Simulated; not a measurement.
B5P at 2 levels of theory: results, times and hardware

The system is a crystal of composition B5P. A run at the r²SCAN level (12 atoms, 8×8×8 k mesh) needed 95 s, on 1 thread of an Intel Xeon at 2.5 GHz (Skylake/Cascade Lake).

Cell: 12 atoms, space group C2/m, edges of 5.174, 5.174 and 5.101 Å, angles of 118.5°, 118.5° and 70°, 8.70 Å³ per atom. Single points with forces and stress, run with an electronic-structure code. Settings: an 8×8×8 k mesh; no spin polarisation. Each one ran with 1 thread of an Intel Xeon at 2.5 GHz (Skylake/Cascade Lake).

Method  Basis        Gap (eV)  Pressure (GPa)  Largest force (eV/Å)  Wall time  Notes
PBE     PAW, 420 eV  none      0.0             0.002                 3.3 min    also bands on a path, DOS, populations and fields on a grid
r²SCAN  PAW, 500 eV  none      −1.5            0.125                 95 s

No cost ratio is given, since the runs differ in settings.

The r²SCAN run was launched with:
    dft run input.yaml --threads 1 --pin off --max-ram 2560MiB --backend cpu --events-out ev --progress --plain --runs-dir out

Each time is the wall time of a single run on a host shared with other jobs, which makes it rough. The program was a development build of December 2026, and later builds may differ in speed. Results belong to these settings; their convergence is not shown here.
